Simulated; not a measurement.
# Timings for C2H6OSeSi: r²SCAN and PBE0

C2H6OSeSi (SMILES C1O[SiH2]C[Se]1) has 11 atoms, and is taken here as neutral and with spin multiplicity 3, which need not be its ground state. A run at the PBE0/def2-SVPD level (176 basis functions) needed 14 s, on 2 threads of an Intel Xeon Platinum 8259CL (Cascade Lake). Every run below took under a minute.

Neighbour distances include: C–Se 1.98 to 2.01 Å, Si–O 1.68 Å, Si–C 1.89 Å, C–O 1.39 Å. Single point, computed with an electronic-structure code. Settings: def2-SVPD (176 functions); unrestricted. PBE0 took 14 s on 2 threads of an Intel Xeon Platinum 8259CL (Cascade Lake). Result: energy −2844.90763 hartree.

Another geometry was used too. Neighbour distances include: C–Se 1.96 to 1.99 Å, Si–O 1.63 Å, Si–C 1.92 Å, C–O 1.37 Å. Single point, run with an electronic-structure code. Settings: def2-SVP (122 functions); unrestricted; no search from other starts. r²SCAN-D4 took 4.8 s on 2 threads of an Intel Xeon Platinum 8259CL (Cascade Lake). Result: energy −2845.34735 hartree.

The PBE0/def2-SVPD run was launched with `dft run input.yaml --threads 2 --pin off --max-ram 4350MiB --events-out events.jsonl --progress --plain --runs-dir runs`.

Each time is the wall time of a single run on a shared host, where other jobs can slow it. The times of the program are those of a development build of December 2026. Unless noted, its times include a search for a lower state from other starts. The results hold for the settings shown, and need not be converged.
